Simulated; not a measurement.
# Timings for SnCl: PBE and r²SCAN

The system is a crystal of composition SnCl. A run at the r²SCAN level (2 atoms, 18×18×18 k mesh) took 1.8 min, on 1 thread of an Arm Neoverse V2. Every run below took under five minutes.

Cell: 2 atoms, space group R-3m, edges of 5.186 Å, angles of 39.4°, 25.32 Å³ per atom. Single points with forces, stress, bands on a path, DOS, Bader charges, populations and fields on a grid, computed with an electronic-structure code. Settings: an 18×18×18 k mesh; no spin polarisation. Each one ran with 1 thread of an Arm Neoverse V2.

| Method | Basis | Gap (eV) | Pressure (GPa) | Wall time |
| --- | --- | --- | --- | --- |
| PBE | PAW, 420 eV | none | 0.0 | 49 s |
| r²SCAN | PAW, 500 eV | none | −0.9 | 1.8 min |

No ratio is drawn from the two times, since the runs differ in settings.

The r²SCAN run was launched with `dft run input.yaml --threads 1 --pin off --max-ram 2560MiB --backend cpu --events-out ev --progress --plain --runs-dir out`.

Times are wall-clock times, each measured once on a host shared with other jobs, which makes it rough. The times of the program are those of a development build of December 2026. The results hold for the settings shown, and need not be converged.
